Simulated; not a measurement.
# C128H: results and run times by method

The system is a supercell of composition C128H. A run at the HSE06 level (129 atoms, 1×1×1 shifted k mesh) took 42 s, on one NVIDIA H100 GPU and 4 threads of an AMD EPYC 7R13 (Zen 3), building on an earlier run. Every run below took under a minute.

Cell: 129 atoms, edges of 10.102 Å, angles of 60°, 5.65 Å³ per atom. Single points with forces, run with an electronic-structure code. Settings: spin-polarised; total moment held. Each one ran with one NVIDIA H100 GPU and 4 threads of an AMD EPYC 7R13 (Zen 3).

| Method | Basis | k mesh | Gap (eV) | Largest force (eV/Å) | Net moment (μB) | Wall time | Notes |
| --- | --- | --- | --- | --- | --- | --- | --- |
| PBE | PAW (an earlier set), 420 eV | 2×2×2 shifted | 0.69 | 0.151 | 1.00 | 18 s | started from an earlier run; also populations, field gradients and analysis of states |
| r²SCAN | PAW (an earlier set), 500 eV | 2×2×2 shifted | 1.34 | 0.243 | 1.00 | 5.7 s |  |
| HSE06 | PAW (an earlier set), 420 eV | 1×1×1 shifted | – | 0.192 | – | 42 s | started from an earlier run; also populations, field gradients and analysis of states |

No ratio to PBE is drawn for r²SCAN or HSE06, since the runs differ in settings. At one k point in this cell, the results of HSE06 may be off.

Each time is the wall time of a single run on a host shared with other jobs, which makes it rough. Other jobs may have used the GPU too. The program was a development build of December 2026, and later builds may differ in speed. With spin, its times can include a search for a lower state. Gaps lie between the cell's highest filled and lowest empty level on the k mesh. The 1×1×1 mesh is coarse, and a denser one would cost more. Results belong to these settings; their convergence is not shown here.
